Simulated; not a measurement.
# What PBE and r²SCAN cost for Li5WNO4

The system is a periodic cell of composition Li5WNO4. A run at the r²SCAN level (22 atoms, 5×5×2 k mesh) finished in 2.7 min, on 1 thread of an Arm Neoverse N1.

Cell: 22 atoms, space group Cmc2_1, edges of 5.259, 5.259 and 9.780 Å, angles of 90°, 90° and 56.9°, 10.31 Å³ per atom. Single points with forces, stress, populations and field gradients, computed with an electronic-structure code. Settings: a 5×5×2 k mesh; no spin polarisation. Hardware for each run: 1 thread of an Arm Neoverse N1.

| Method | Basis | Gap (eV) | Pressure (GPa) | Largest force (eV/Å) | Wall time |
| --- | --- | --- | --- | --- | --- |
| PBE | PAW, 420 eV | 2.91 | −3.7 | 0.822 | 84 s |
| r²SCAN | PAW, 500 eV | 3.27 | −7.4 | 1.433 | 2.7 min |

No cost ratio is given, since the runs differ in settings. The forces show that the atoms are well away from equilibrium.

The r²SCAN run was launched with `dft run input.yaml --threads 1 --pin off --max-ram 2560MiB --backend cpu --events-out ev --progress --plain --runs-dir out`.

Each time is the wall time of a single run on a shared host, where other jobs can slow it. The times of the program are those of a development build of December 2026. Gaps are read on the k mesh, which can miss the band edges. Results belong to these settings; their convergence is not shown here.
